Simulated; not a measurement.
# The cost of calculations on Si4NH12O3F

Si4NH12O3F has 21 atoms, and is taken here as neutral and with spin multiplicity 1. A run at the CCSD(T)/def2-TZVPP level (491 basis functions) finished in 64 s, on one NVIDIA H100 GPU and 4 threads of an AMD EPYC 7R13 (Zen 3). Every run below took under five minutes.

Neighbour distances: Si–F 1.59 Å, Si–O 1.60 to 1.64 Å, Si–H 1.48 to 1.49 Å, N–H 1.01 Å. No bond of normal length joins Si4H9O3F and NH3, which come within 2.37 Å. The geometry need not be a minimum. Single points, computed with an electronic-structure code.

| Method | Basis | Energy (hartree) | Correlation energy (hartree) | HOMO–LUMO gap (eV) | Wall time | Hardware | Notes |
| --- | --- | --- | --- | --- | --- | --- | --- |
| BLYP-D4 | def2-TZVPP (491 functions) | −1545.97734 | – | – | 3.8 s | 1 × NVIDIA H100 + 4 threads, AMD EPYC 7R13 (Zen 3) |  |
| PBE-D4 | def2-TZVPP (491 functions) | −1545.00963 | – | – | 5.0 s | 1 × NVIDIA H100 + 4 threads, AMD EPYC 7R13 (Zen 3) |  |
| B97M-V | def2-TZVPP (491 functions) | −1545.62679 | – | – | 6.0 s | 1 × NVIDIA H100 + 4 threads, AMD EPYC 7R13 (Zen 3) |  |
| r²SCAN-D4 | def2-TZVPP (491 functions) | −1545.75005 | – | – | 5.5 s | 1 × NVIDIA H100 + 4 threads, AMD EPYC 7R13 (Zen 3) |  |
| HF | STO-3G (73 functions) | −1522.86423 | – | – | 0.51 s | 4 threads, AMD EPYC 7R13 (Zen 3) |  |
| B3LYP-D4 | def2-TZVPP (491 functions) | −1546.16162 | – | – | 3.1 s | 1 × NVIDIA H100 + 4 threads, AMD EPYC 7R13 (Zen 3) |  |
| PBE0-D4 | def2-TZVPP (491 functions) | −1545.14292 | – | 8.07 | 3.4 s | 1 × NVIDIA H100 + 4 threads, AMD EPYC 7R13 (Zen 3) |  |
| ωB97M-V | def2-TZVPP (491 functions) | −1545.82635 | – | – | 3.9 s | 1 × NVIDIA H100 + 4 threads, AMD EPYC 7R13 (Zen 3) |  |
| B2PLYP | def2-TZVPP (491 functions) | −1545.31314 | – | – | 4.6 s | 1 × NVIDIA H100 + 4 threads, AMD EPYC 7R13 (Zen 3) | 25 frozen orbitals |
| MP2 | def2-QZVPP (925 functions) | −1543.67830 | −1.80306 | – | 7.0 s | 1 × NVIDIA H100 + 4 threads, AMD EPYC 7R13 (Zen 3) | 25 frozen orbitals |
| RPA@PBE | def2-TZVPP (491 functions) | −1544.43032 | −2.74236 | – | 4.5 s | 1 × NVIDIA H100 + 4 threads, AMD EPYC 7R13 (Zen 3) | 25 frozen orbitals |
| CCSD(T) | def2-TZVPP (491 functions) | −1543.61841 | −1.80136 | – | 64 s | 1 × NVIDIA H100 + 4 threads, AMD EPYC 7R13 (Zen 3) | 25 frozen orbitals |

No ratio to PBE-D4/def2-TZVPP is drawn for the higher levels, because of different settings or a GPU on a shared host.

The CCSD(T)/def2-TZVPP run was launched with `dft run in.yaml --threads 4 --pin off --events-out ev --progress --plain --max-ram 46080MiB --backend cuda --devices 0, --max-vram 37GiB`.

Times are wall-clock times, each measured once on a shared host, where other jobs can slow it. Other jobs may have used the GPU too. The program was a development build of December 2026, and later builds may differ in speed. Unless noted, its times include a search for a lower state from other starts. Results belong to these settings; their convergence is not shown here.
